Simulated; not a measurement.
# LiH2O: results and run times by method

LiH2O (SMILES O.[Li+]) has 4 atoms, and is taken here with a charge of +1 and with spin multiplicity 1. A run at the CCSD(T)/def2-TZVPPD level (96 basis functions) took 1.1 s, on 2 threads of an Intel Xeon 6975P-C (Granite Rapids). Every run below took under ten seconds.

Neighbour distances: O–H 0.96 Å. No bond of normal length joins Li and H2O, which come within 3.65 Å. Single points, computed with an electronic-structure code. Settings: def2-TZVPPD (96 functions). Hardware for each run: 2 threads of an Intel Xeon 6975P-C (Granite Rapids).

| Method | Energy (hartree) | Correlation energy (hartree) | HOMO–LUMO gap (eV) | Wall time | Notes |
| --- | --- | --- | --- | --- | --- |
| PBE-D4 | −83.65756 | – | – | 0.35 s |  |
| r²SCAN-D4 | −83.72381 | – | – | 0.55 s |  |
| B3LYP-D4 | −83.77357 | – | – | 0.40 s |  |
| PBE0-D4 | −83.66314 | – | 6.77 | 0.30 s |  |
| ωB97M-V | −83.72899 | – | – | 0.95 s |  |
| CCSD(T) | −83.62766 | −0.31059 | – | 1.1 s | 1 frozen orbital |

No ratio to PBE-D4 is drawn for the higher levels, because of a very short run.

The CCSD(T) run was launched with `dft run in.yaml --threads 2 --pin off --events-out ev --progress --plain --max-ram 5222MiB`.

Times are wall-clock times, each measured once on a shared host, where other jobs can slow it. The program was a development build of December 2026, and later builds may differ in speed. Unless noted, its times include a search for a lower state from other starts. The results hold for the settings shown, and need not be converged.
